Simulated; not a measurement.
# How long does r²SCAN take for SrAu2Ga2?

The system is a crystal of composition SrAu2Ga2. A run at the r²SCAN level (10 atoms, 8×8×4 k mesh) took 3.4 min, on 2 threads of an Arm Neoverse N1. Every run below took under five minutes.

Cell: 10 atoms, space group P4/nmm, edges of 4.519, 4.519 and 10.483 Å, angles of 90°, 21.41 Å³ per atom. Single points with forces and stress, computed with an electronic-structure code. Settings: no spin polarisation.

| Method | Basis | k mesh | Gap (eV) | Pressure (GPa) | Largest force (eV/Å) | Wall time | Hardware | Notes |
| --- | --- | --- | --- | --- | --- | --- | --- | --- |
| PBE | PAW, 420 eV | 4×4×2 | none | 3.2 | 0.237 | 13 s | 1 thread, Arm Neoverse V1 |  |
| r²SCAN | PAW, 500 eV | 8×8×4 | none | −0.1 | 0.002 | 3.4 min | 2 threads, Arm Neoverse N1 | also Bader charges and fields on a grid |

No cost ratio is given, since the runs differ in hardware and settings.

The r²SCAN run was launched with `dft run input.yaml --threads 2 --pin off --max-ram 4096MiB --backend cpu --events-out ev --progress --plain --runs-dir out`.

Each time is the wall time of a single run on a host shared with other jobs, which makes it rough. The program was a development build of December 2026, and later builds may differ in speed. The results hold for the settings shown, and need not be converged.
